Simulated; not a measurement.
# The cost of calculations on C7H13GaO2

C7H13GaO2 has 23 atoms, and is taken here as neutral and with spin multiplicity 3, which need not be its ground state. A run at the PBE0-D4/def2-TZVP level (405 basis functions) finished in 4.6 s, on one NVIDIA H100 GPU and 2 threads of an AMD EPYC 7R13 (Zen 3). Every run below took under ten seconds.

Neighbour distances include: Ga–O 1.96 Å, Ga–C 1.96 Å, C–O 1.28 Å, C–C 1.41 to 1.50 Å. Single points, computed with an electronic-structure code. Settings: def2-TZVP (405 functions); unrestricted; no search from other starts; density fitting. Each one ran with one NVIDIA H100 GPU and 2 threads of an AMD EPYC 7R13 (Zen 3).
- PBE-D4 (started from an earlier run): 3.3 s; energy −2349.20600 hartree
- r²SCAN-D4 (started from an earlier run): 4.5 s; energy −2349.77246 hartree
- PBE0-D4: 4.6 s; energy −2349.27537 hartree

No ratio to PBE-D4 is drawn for r²SCAN-D4 or PBE0-D4, because of different settings or a start from an earlier run.

The PBE0-D4 run was launched with `dft run in.yaml --threads 2 --pin off --events-out ev --progress --plain --max-ram 22528MiB --backend cuda --devices 0, --max-vram 18GiB`.

Each time is the wall time of a single run on a host shared with other jobs, which makes it rough. Other jobs may have used the GPU too. The program was a development build of December 2026, and later builds may differ in speed. The results hold for the settings shown, and need not be converged.
